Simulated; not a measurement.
How long does PBE0 take for C10H22NiO4?

C10H22NiO4 has 37 atoms, and is taken here with a charge of +1 and with spin multiplicity 2. A run at the PBE0-D4/def2-TZVP level (611 basis functions) took 14 s, on one NVIDIA H100 GPU and 2 threads of an AMD EPYC 7R13 (Zen 3). Every run below took under a minute.

Neighbour distances: Ni–O 1.80 to 1.97 Å, C–O 1.39 to 1.45 Å, C–C 1.53 to 1.54 Å, C–H 1.10 to 1.11 Å. Single points, computed with an electronic-structure code. Settings: def2-TZVP (611 functions); unrestricted; no search from other starts; density fitting. Each one ran with one NVIDIA H100 GPU and 2 threads of an AMD EPYC 7R13 (Zen 3).

Method      Energy (hartree)  Wall time  Notes
PBE-D4      −2202.53005       8.0 s      started from an earlier run
revPBE-D4   −2203.37546       7.5 s      started from an earlier run
r²SCAN-D4   −2203.20523       13 s       started from an earlier run
BHLYP-D4    −2203.11739       20 s       started from an earlier run
PBE0-D4     −2202.54039       14 s
r²SCANh-D4  −2203.13293       22 s       started from an earlier run

No ratio to PBE-D4 is drawn for the higher levels, because of different settings or a start from an earlier run. ⟨S²⟩ of the unrestricted determinant reaches 1.27, against 0.75 for a pure spin state.

The PBE0-D4 run was launched with:
    dft run in.yaml --threads 2 --pin off --events-out ev --progress --plain --max-ram 22528MiB --backend cuda --devices 0, --max-vram 18GiB

Each time is the wall time of a single run on a shared host, where other jobs can slow it. Other jobs may have used the GPU too. The program was a development build of December 2026, and later builds may differ in speed. The results hold for the settings shown, and need not be converged.
